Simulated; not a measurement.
# CH2PSi: results and run times by method

CH2PSi (SMILES [SiH+]=C=P) has 5 atoms, and is taken here with a charge of +1 and with spin multiplicity 1. A run at the r²SCAN-D4/def2-SVP level (60 basis functions) finished in 0.60 s, on 1 thread of an Intel Xeon 6975P-C (Granite Rapids). Every run below took under ten seconds.

Neighbour distances: C–P 1.70 Å, Si–C 1.73 Å, P–H 1.42 Å, Si–H 1.45 Å. Single points, computed with an electronic-structure code. Hardware for each run: 1 thread of an Intel Xeon 6975P-C (Granite Rapids).

| Method | Basis | Energy (hartree) | HOMO–LUMO gap (eV) | Wall time | Notes |
| --- | --- | --- | --- | --- | --- |
| r²SCAN-D4 | def2-SVP (60 functions) | −669.39663 | 1.41 | 0.60 s | no search from other starts |
| HF | STO-3G (25 functions) | −660.68680 | – | 0.10 s |  |

No cost ratio is given, since the runs differ in settings.

The r²SCAN-D4/def2-SVP run was launched with `dft run input.yaml --threads 1 --pin off --max-ram 2610MiB --events-out events.jsonl --progress --plain --runs-dir runs`.

Times are wall-clock times, each measured once on a host shared with other jobs, which makes it rough. The times of the program are those of a development build of December 2026. Unless noted, its times include a search for a lower state from other starts. Results belong to these settings; their convergence is not shown here.
